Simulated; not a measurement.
# Timings for BPHO: PBE, CCSD(T) and more

BPHO has 4 atoms, and is taken here as neutral and with spin multiplicity 2. A run at the CCSD(T)/def2-QZVPP level (214 basis functions) finished in 3.5 min, on 4 threads of an Intel Xeon Platinum 8259CL (Cascade Lake). Every run below took under five minutes.

Neighbour distances: B–P 1.74 Å, B–O 1.31 Å, O–H 0.96 Å. Single points, computed with an electronic-structure code.

| Method | Basis | Energy (hartree) | Correlation energy (hartree) | Wall time | Hardware | Notes |
| --- | --- | --- | --- | --- | --- | --- |
| PBE | cc-pVDZ (51 functions) | −441.73454 | – | 3.2 s | 1 thread, Arm Neoverse V1 | unrestricted |
| r²SCAN | cc-pVDZ (51 functions) | −441.93337 | – | 8.0 s | 1 thread, Arm Neoverse V1 | unrestricted |
| HF | cc-pVDZ (51 functions) | −440.87182 | – | 1.2 s | 1 thread, Arm Neoverse V1 | unrestricted |
| B3LYP | cc-pVDZ (51 functions) | −442.03176 | – | 2.9 s | 1 thread, Arm Neoverse V1 | unrestricted |
| PBE0 | cc-pVDZ (51 functions) | −441.76720 | – | 3.2 s | 1 thread, Arm Neoverse V1 | unrestricted |
| ωB97M-V | cc-pVDZ (51 functions) | −441.96021 | – | 13 s | 1 thread, Arm Neoverse V1 | unrestricted |
| PBE-QIDH | cc-pVDZ (51 functions) | −441.62937 | – | 3.3 s | 1 thread, Arm Neoverse V1 | 7 frozen orbitals; unrestricted |
| RPA@PBE | cc-pVDZ (51 functions) | −441.41426 | −0.56950 | 3.9 s | 1 thread, Arm Neoverse V1 | 7 frozen orbitals; unrestricted |
| CCSD(T) | cc-pVDZ (51 functions) | −441.25945 | −0.38762 | 8.5 s | 1 thread, Arm Neoverse V1 | 7 frozen orbitals; unrestricted |
| CCSD(T) | def2-TZVPP (118 functions) | −441.40110 | −0.48436 | 14 s | 1 × NVIDIA H100 + 2 threads, AMD EPYC 7R13 (Zen 3) | 7 frozen orbitals; unrestricted |
| CCSD(T) | def2-QZVPP (214 functions) | −441.44721 | −0.51628 | 3.5 min | 4 threads, Intel Xeon Platinum 8259CL (Cascade Lake) | 7 frozen orbitals; unrestricted |
| CCSDT | STO-3G (20 functions) | −435.80969 | −0.15792 | 1.2 s | 1 thread, Arm Neoverse V1 | 7 frozen orbitals; restricted open-shell |
| CCSDT(Q) | cc-pVDZ (51 functions) | −441.26185 | −0.39003 | 3.1 min | 1 thread, Arm Neoverse V1 | 7 frozen orbitals; unrestricted |

No ratio to PBE/cc-pVDZ is drawn for the higher levels, because of different hardware or settings or searches for a lower state. CCSDT(Q)/cc-pVDZ lies 2.40 millihartree below CCSD(T)/cc-pVDZ.

Another geometry was used too. Neighbour distances: B–P 1.78 Å, B–O 1.32 Å, O–H 0.94 Å. The geometry need not be a minimum. Single points, run with an electronic-structure code. Hardware for each run: 1 thread of an Arm Neoverse V1.

| Method | Basis | Energy (hartree) | Correlation energy (hartree) | Wall time | Notes |
| --- | --- | --- | --- | --- | --- |
| PBE | cc-pVDZ (51 functions) | −441.73325 | – | 2.4 s | unrestricted |
| MP2 | STO-3G (20 functions) | −435.76941 | −0.12747 | 0.45 s | 7 frozen orbitals; restricted open-shell; also forces |
| MRCISD+Q(5,8) | STO-3G (20 functions) | −435.80051 | – | 3.0 s | frozen core; restricted open-shell |

No ratio to PBE/cc-pVDZ is drawn for MP2/STO-3G or MRCISD+Q(5,8)/STO-3G, since the runs differ in settings.

The CCSD(T)/def2-QZVPP run was launched with `dft run in.yaml --threads 4 --pin off --events-out ev --progress --plain --max-ram 9574MiB`.

Times are wall-clock times, each measured once on a shared host, where other jobs can slow it. Other jobs may have used the GPU too. The program was a development build of December 2026, and later builds may differ in speed. Unless noted, its times include a search for a lower state from other starts. The results hold for the settings shown, and need not be converged.
